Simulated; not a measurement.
# The cost of calculations on InS

The system is a crystal of composition InS. A run at the HSE06 level (8 atoms, 4×2×4 k mesh) needed 2.2 min, on 4 threads of an Intel Xeon Platinum 8488C (Sapphire Rapids). Every run below took under five minutes.

Cell: 8 atoms, space group Pnnm, edges of 4.698, 10.671 and 3.964 Å, angles of 90°, 24.84 Å³ per atom. Single points with forces, stress and bands on a path, run with an electronic-structure code. Settings: no spin polarisation.

| Method | Basis | k mesh | Gap (eV) | Pressure (GPa) | Largest force (eV/Å) | Wall time | Hardware | Notes |
| --- | --- | --- | --- | --- | --- | --- | --- | --- |
| PBE | PAW, 420 eV | 6×4×6 | 1.42 | 1.7 | 0.164 | 12 s | 4 threads, Intel Xeon Platinum 8488C (Sapphire Rapids) |  |
| r²SCAN | PAW, 500 eV | 6×4×6 | 1.79 | 0.0 | 0.010 | 13 s | 4 threads, Intel Xeon Platinum 8488C (Sapphire Rapids) |  |
| HSE06 | PAW, 420 eV | 4×2×4 | 2.56 | −0.3 | 0.096 | 2.2 min | 4 threads, Intel Xeon Platinum 8488C (Sapphire Rapids) |  |
| PBE0 | PAW, 420 eV | 4×2×4 | 3.21 | −0.5 | 0.104 | 2.2 min | 4 threads, Intel Xeon Platinum 8488C (Sapphire Rapids) |  |
| PBE0 | PAW, 420 eV | 4×2×4 | 3.21 | −0.5 | 0.104 | 54 s | 1 × NVIDIA H100 + 2 threads, AMD EPYC 7R13 (Zen 3) | also fields on a grid |

No ratio to PBE is drawn for the higher levels, since the runs differ in hardware or settings.

Starting cell: 8 atoms, space group Pnnm, edges of 4.851, 10.716 and 4.003 Å, angles of 90°, 26.01 Å³ per atom. Relaxations of cell and atoms, run with an electronic-structure code. Settings: a 6×2×6 k mesh; no spin polarisation. Each one ran with 4 threads of an Intel Xeon Platinum 8488C (Sapphire Rapids).

| Method | Basis | Relaxed volume (Å³/atom) | Gap (eV) | Wall time | Notes |
| --- | --- | --- | --- | --- | --- |
| LDA | PAW, 420 eV | 22.13 | 0.89 | 29 s |  |
| r²SCAN | PAW, 500 eV | 24.84 | 1.96 | 55 s | also fields on a grid |

No ratio is drawn from the two times, since the runs differ in settings.

The HSE06 run was launched with `dft run input.yaml --threads 4 --pin off --max-ram 7372MiB --backend cpu --events-out ev --progress --plain --runs-dir out`.

Times are wall-clock times, each measured once on a host shared with other jobs, which makes it rough. Other jobs may have used the GPU too. The program was a development build of December 2026, and later builds may differ in speed. Gaps are read on the k mesh, which can miss the band edges. The results hold for the settings shown, and need not be converged.
